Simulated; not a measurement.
# What PBE0 and CCSD(T) cost for AgPH2S

AgPH2S (SMILES P[S][Ag]) has 5 atoms, and is taken here as neutral and with spin multiplicity 1. A run at the CCSD(T)/def2-TZVP level (126 basis functions) took 47 s, on 1 thread of an Arm Neoverse V1. Every run below took under a minute.

Neighbour distances: Ag–S 2.33 Å, P–S 2.14 Å, P–H 1.43 Å. Single points, run with an electronic-structure code. Settings: core potential. Each one ran with 1 thread of an Arm Neoverse V1.
- PBE0 (def2-TZVPD, 147 functions; also forces): 6.9 s; energy −887.50820 hartree, HOMO–LUMO gap 3.47 eV, dipole 3.95 D
- CCSD(T) (def2-TZVP, 126 functions; 10 frozen orbitals): 47 s; energy −886.42533 hartree, correlation energy −0.83009 hartree

No ratio is drawn from the two times, since the runs differ in settings.

The CCSD(T)/def2-TZVP run was launched with `dft run input.yaml --threads 1 --pin off --max-ram 2610MiB --events-out events.jsonl --progress --plain --runs-dir runs`.

Times are wall-clock times, each measured once on a host shared with other jobs, which makes it rough. The program was a development build of December 2026, and later builds may differ in speed. Unless noted, its times include a search for a lower state from other starts. The results hold for the settings shown, and need not be converged.
